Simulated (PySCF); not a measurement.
# The cost of calculations on C8H7N

C8H7N (SMILES C#CC(C=C)=C(C)C#N) has 16 atoms, and is taken here as neutral and with spin multiplicity 1. An NMR calculation at the PBE0/pcSseg-1 level (188 basis functions) finished in 24 s in PySCF, on 1 thread of an Arm Neoverse V2.

Neighbour distances: C–N 1.15 Å, C–C 1.20 to 1.50 Å, C–H 1.05 to 1.09 Å. NMR calculations, computed with PySCF 2.14.0 (with in-house routines). Settings: density fitting. Each run used 1 thread of an Arm Neoverse V2.

| Method | Basis | Mean C shielding (ppm) | Mean H shielding (ppm) | HOMO–LUMO gap (eV) | Wall time | Notes |
| --- | --- | --- | --- | --- | --- | --- |
| BHandHLYP | IGLO-II (240 functions) | 82.5 | 28.25 | 6.42 | 26 s |  |
| PBE0 | pcSseg-1 (188 functions) | 79.4 | 27.56 | 4.66 | 24 s | also field gradients and a triplet excitation |

No cost ratio is given, since the runs differ in settings.

Each time is the wall time of a single run on a host shared with other jobs, which makes it rough. The results hold for the settings shown, and need not be converged.
